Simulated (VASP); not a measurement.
Here is a VASP 6.6.1 calculation.

INCAR

```
PREC     = Accurate       # precision mode
ENCUT    = 600            # plane-wave cutoff, eV
EDIFF    = 1E-8           # SCF threshold, eV
ISMEAR   = 0              # smearing method
SIGMA    = 0.01           # smearing width, eV
LREAL    = F              # projectors in reciprocal space
LASPH    = T              # aspherical terms in the spheres
NELM     = 80             # most SCF steps
ALGO     = Normal         # electronic algorithm
ISIF     = 3              # what is computed and relaxed
LWAVE    = F              # write WAVECAR
LCHARG   = F              # write CHGCAR
GGA      = PE             # functional
NBANDS   = 16             # bands
IBRION   = 6              # ionic algorithm
NFREE    = 2            
POTIM    = 0.015          # step
NSW      = 1              # ionic steps
```

KPOINTS

```
regular mesh
0
Gamma
  8 8 5
```

File POSCAR:

```
SiC
1.0
    3.0760000000      0.0000000000      0.0000000000
   -1.5380000000      2.6638941420      0.0000000000
    0.0000000000      0.0000000000      5.0480000000
Si C
2 2
Direct
    0.6666666667      0.3333333333      0.5000000000
    0.3333333333      0.6666666667      0.0000000000
    0.6666666667      0.3333333333      0.8850000000
    0.3333333333      0.6666666667      0.3850000000
```

Potentials or basis: VASP PAW PBE potentials, release 64 (Si, C).

Launch:

```console
$ cat potpaw_PBE.64/Si/POTCAR potpaw_PBE.64/C/POTCAR > POTCAR
$ mpirun -np 1 vasp_std > vasp.out
```

(1) What does it give for the Voigt bulk modulus?

(2) Estimate the highest phonon frequency at Γ, LO-TO splitting left out.

Answers

(1) 225 GPa.

(2) 828 cm⁻¹.

Note on the elastic constants: the pressures along x, y and z are 5.1, 5.1 and 0.26 GPa, from OUTCAR's first "in kB" line. By the convention of its IBRION = 6 tables, VASP leaves the pressure out of the nine constants of the upper-left block (C11, C12, …, C33). The slopes of stress against strain, which give the moduli and decide stability, include it. So each of those nine had the mean of the pressures along its two axes added, and the others, such as C44, are unchanged. For a stress that isn't hydrostatic this is approximate, and the constants may still be off by about 4.9 GPa. That makes C11 524 GPa in place of 519, and the Voigt bulk modulus 225 GPa in place of 222.

Caveat: the cell is under stress, which shifts elastic constants.

The PBE elastic-constant run behind this (4 atoms in its input) took 6.7 min of wall time on one MPI rank of Intel Xeon 6975P-C (Granite Rapids). The host was shared, so the time is rough.
